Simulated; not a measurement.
# AsS3 at 10 levels of theory: results, times and hardware

AsS3 has 4 atoms, and is taken here as neutral and with spin multiplicity 2. A run at the CCSD(T)/def2-TZVP level (159 basis functions) finished in 1.8 min, on 4 threads of an Arm Neoverse V1, building on an earlier run. Every run below took under five minutes.

Neighbour distances: As–S 2.03 to 2.57 Å, S–S 2.01 Å. Single points, computed with an electronic-structure code. Settings: unrestricted; no search from other starts. Hardware for each run: 4 threads of an Arm Neoverse V1.

| Method | Basis | Energy (hartree) | Correlation energy (hartree) | Dipole (D) | Wall time | Notes |
| --- | --- | --- | --- | --- | --- | --- |
| PBE-D4 | def2-TZVP (159 functions) | −3429.69628 | – | 1.67 | 2.6 s | started from an earlier run; also forces |
| revPBE-D4 | def2-TZVP (159 functions) | −3430.15213 | – | – | 2.3 s | started from an earlier run |
| r²SCAN-D4 | def2-TZVP (159 functions) | −3430.43181 | – | – | 6.5 s | started from an earlier run |
| HF | 6-31G (66 functions) | −3426.24872 | – | – | 0.85 s |  |
| CAM-B3LYP-D4 | def2-TZVP (159 functions) | −3430.65607 | – | – | 5.5 s | started from an earlier run |
| HSE06-D4 | def2-TZVP (159 functions) | −3429.81335 | – | – | 4.8 s | started from an earlier run |
| PBE0-D4 | def2-TZVP (159 functions) | −3429.83217 | – | – | 4.5 s | started from an earlier run |
| PBE-QIDH | def2-TZVP (159 functions) | −3429.23033 | – | – | 7.5 s | 24 frozen orbitals; started from an earlier run |
| RPA@PBE | def2-TZVP (159 functions) | −3427.97202 | −1.21686 | – | 3.7 s | 24 frozen orbitals; started from an earlier run |
| CCSD(T) | def2-TZVP (159 functions) | −3427.66318 | −0.83723 | – | 1.8 min | 24 frozen orbitals; started from an earlier run |

No ratio to PBE-D4/def2-TZVP is drawn for the higher levels, since the runs differ in settings.

The CCSD(T)/def2-TZVP run was launched with `dft run in.yaml --threads 4 --pin off --events-out ev --progress --plain --max-ram 3916MiB`.

Times are wall-clock times, each measured once on a shared host, where other jobs can slow it. The program was a development build of December 2026, and later builds may differ in speed. Results belong to these settings; their convergence is not shown here.
